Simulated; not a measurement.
# The cost of calculations on C5H7NO3

C5H7NO3 (SMILES NC(=O)C1CC(=O)CO1) has 16 atoms, and is taken here as neutral and with spin multiplicity 1. A run at the CCSD(T)/def2-SVP level (161 basis functions) needed 1.7 min, on 2 threads of an Intel Xeon Platinum 8488C (Sapphire Rapids). Every run below took under five minutes.

Neighbour distances include: C–O 1.20 to 1.42 Å, C–N 1.35 Å, C–C 1.52 to 1.54 Å, N–H 1.01 Å. Single points, run with an electronic-structure code. Each one ran with 2 threads of an Intel Xeon Platinum 8488C (Sapphire Rapids).

| Method | Basis | Energy (hartree) | Correlation energy (hartree) | HOMO–LUMO gap (eV) | Dipole (D) | Wall time | Notes |
| --- | --- | --- | --- | --- | --- | --- | --- |
| PBE0 | def2-SVPD (245 functions) | −474.33727 | – | 6.38 | 3.88 | 20 s | also forces |
| MP2 | def2-TZVPP (377 functions) | −474.34853 | −1.69623 | – | – | 31 s | 9 frozen orbitals |
| CCSD(T) | def2-SVP (161 functions) | −473.56235 | −1.46153 | – | – | 1.7 min | 9 frozen orbitals |

No ratio to PBE0/def2-SVPD is drawn for MP2/def2-TZVPP or CCSD(T)/def2-SVP, since the runs differ in settings.

Another geometry was used too. Neighbour distances include: C–O 1.20 to 1.42 Å, C–N 1.34 Å, C–C 1.51 to 1.54 Å, N–H 1.01 Å. Single point, computed with an electronic-structure code. Settings: def2-SVP (161 functions); no search from other starts. r²SCAN-D4 took 2.7 s on 2 threads of an Intel Xeon Platinum 8488C (Sapphire Rapids). Result: energy −474.57043 hartree, HOMO–LUMO gap 4.23 eV.

The CCSD(T)/def2-SVP run was launched with `dft run input.yaml --threads 2 --pin off --max-ram 5220MiB --events-out events.jsonl --progress --plain --runs-dir runs`.

Times are wall-clock times, each measured once on a host shared with other jobs, which makes it rough. The program was a development build of December 2026, and later builds may differ in speed. Unless noted, its times include a search for a lower state from other starts. The results hold for the settings shown, and need not be converged.
